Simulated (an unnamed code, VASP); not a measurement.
# Co3S4 at 2 levels of theory: results, times and hardware

The system is a crystal of composition Co3S4. A run at the r²SCAN level (14 atoms, 8×8×8 k mesh) finished in 91 min in VASP, with 1 MPI rank on an AMD EPYC (Zen 5).

Starting cell: 14 atoms, space group Fd-3m, edges of 6.570 Å, angles of 60°, 14.33 Å³ per atom. Relaxation of the atoms, run with the unnamed code. Settings: plane waves to 420 eV with PAW; a 6×6×6 k mesh; no spin polarisation; PBE. Result: no gap.

Another cell: 14 atoms, space group Fd-3m, edges of 6.706 Å, angles of 60°, 15.23 Å³ per atom. Single point with forces, stress, populations and fields on a grid, run with VASP 6.6.1. Settings: plane waves to 660 eV with PAW (Co, S); an 8×8×8 k mesh; spin-polarised. r²SCAN took 91 min with 1 MPI rank on an AMD EPYC (Zen 5). Result: pressure −0.4 GPa, largest force 0.017 eV/Å, net moment 5.87 μB.

The time of r²SCAN includes a first step with PBE, which took 24 min.

Each step of the r²SCAN run was launched with `mpirun -np 1 vasp_std > vasp.out`.

Times are wall-clock times, each measured once on a host shared with other jobs, which makes it rough. The results hold for the settings shown, and need not be converged.
